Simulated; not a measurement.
# What PBE and RPA@PBE cost for Pt4Sn2

Pt4Sn2 has 6 atoms, and is taken here as neutral and with spin multiplicity 1. A run at the RPA@PBE/def2-TZVP level (260 basis functions) finished in 2.1 min, on 4 threads of an Arm Neoverse V1, building on an earlier run.

Neighbour distances: Pt–Pt 2.60 to 2.66 Å, Pt–Sn 2.63 to 2.71 Å. Single points, computed with an electronic-structure code. Settings: def2-TZVP (260 functions); no search from other starts; core potential; started from an earlier run. Each one ran with 4 threads of an Arm Neoverse V1.

| Method | Energy (hartree) | Correlation energy (hartree) | HOMO–LUMO gap (eV) | Dipole (D) | Wall time | Notes |
| --- | --- | --- | --- | --- | --- | --- |
| PBE-D4 | −906.48876 | – | 0.06 | 1.11 | 9.0 s | also forces |
| r²SCAN-D4 | −906.63385 | – | 0.13 | – | 17 s |  |
| HF | −900.46629 | – | 5.72 | – | 32 s |  |
| PBE0-D4 | −906.22348 | – | 1.40 | – | 20 s |  |
| r²SCAN0-D4 | −906.26937 | – | 1.47 | – | 26 s |  |
| ωB97M-V | −905.72163 | – | 4.82 | – | 3.2 min |  |
| MP2 | −903.09594 | −2.62964 | – | – | 26 s | 8 frozen orbitals |
| RPA@PBE | −903.56707 | −3.26663 | – | – | 2.1 min | 8 frozen orbitals |

No ratio to PBE-D4 is drawn for the higher levels, since the runs differ in settings.

The RPA@PBE run was launched with `dft run in.yaml --threads 4 --pin off --events-out ev --progress --plain --max-ram 4787MiB`.

Each time is the wall time of a single run on a shared host, where other jobs can slow it. The times of the program are those of a development build of December 2026. The results hold for the settings shown, and need not be converged.
